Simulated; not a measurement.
How long does RPA@PBE take for Cu2In2Se4?

Cu2In2Se4 has 8 atoms, and is taken here as neutral and with spin multiplicity 1. A run at the RPA@PBE/def2-SVP level (242 basis functions) needed 7.0 s, on 4 threads of an AMD EPYC 9R45 (Zen 5), building on an earlier run.

Neighbour distances include: In–Se 2.92 to 3.12 Å, Cu–In 2.99 to 3.03 Å, Se–Se 2.41 Å, Cu–Se 2.30 to 2.32 Å. Single points, computed with an electronic-structure code. Settings: no search from other starts; core potential; started from an earlier run. Each run used 4 threads of an AMD EPYC 9R45 (Zen 5).

Method     Basis                      Energy (hartree)  Correlation energy (hartree)  HOMO–LUMO gap (eV)  Wall time  Notes
PBE-D4     def2-SVP (242 functions)   −13264.36074      –                             1.70                2.3 s
r²SCAN-D4  def2-TZVP (382 functions)  −13267.99594      –                             1.98                8.5 s
PBE0-D4    def2-SVP (242 functions)   −13264.63926      –                             3.38                5.5 s
MP2        def2-SVP (242 functions)   −13256.05507      −1.76845                      –                   7.0 s      62 frozen orbitals
RPA@PBE    def2-SVP (242 functions)   −13256.54832      −2.43546                      –                   7.0 s      62 frozen orbitals

No ratio to PBE-D4/def2-SVP is drawn for the higher levels, because of different settings or a start from an earlier run.

The RPA@PBE/def2-SVP run was launched with:
    dft run in.yaml --threads 4 --pin off --events-out ev --progress --plain --max-ram 6963MiB

Times are wall-clock times, each measured once on a shared host, where other jobs can slow it. The times of the program are those of a development build of December 2026. Results belong to these settings; their convergence is not shown here.
